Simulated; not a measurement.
# What r²SCAN and CCSD(T) cost for CHBNa

CHBNa (SMILES [B+]1[CH][Na-]1) has 4 atoms, and is taken here as neutral and with spin multiplicity 2. A run at the CCSD(T)/def2-TZVPP level (108 basis functions) needed 26 s, on 2 threads of an Intel Xeon at 2.7 GHz.

Neighbour distances: Na–C 2.35 Å, Na–B 2.54 Å, B–C 1.33 Å, C–H 1.07 Å. Single points, run with an electronic-structure code. Settings: unrestricted. Each one ran with 2 threads of an Intel Xeon at 2.7 GHz.

| Method | Basis | Energy (hartree) | Correlation energy (hartree) | Dipole (D) | Wall time | Notes |
| --- | --- | --- | --- | --- | --- | --- |
| PBE0 | def2-TZVPD (118 functions) | −225.54039 | – | 7.54 | 4.5 s | also forces |
| CCSD(T) | def2-TZVPP (108 functions) | −225.32180 | −0.44217 | – | 26 s | 3 frozen orbitals |

No ratio is drawn from the two times, since the runs differ in settings. ⟨S²⟩ of the unrestricted determinant reaches 1.02, against 0.75 for a pure spin state.

Another geometry was used too. Neighbour distances: Na–C 2.48 Å, Na–B 2.23 Å, B–C 1.32 Å, C–H 1.07 Å. Single point, computed with an electronic-structure code. Settings: def2-SVP (48 functions); unrestricted; no search from other starts. r²SCAN-D4 took 1.4 s on 2 threads of an Intel Xeon at 2.7 GHz. Result: energy −225.52177 hartree.

The CCSD(T)/def2-TZVPP run was launched with `dft run input.yaml --threads 2 --pin off --max-ram 4350MiB --events-out events.jsonl --progress --plain --runs-dir runs`.

Times are wall-clock times, each measured once on a shared host, where other jobs can slow it. The times of the program are those of a development build of December 2026. Unless noted, its times include a search for a lower state from other starts. The results hold for the settings shown, and need not be converged.
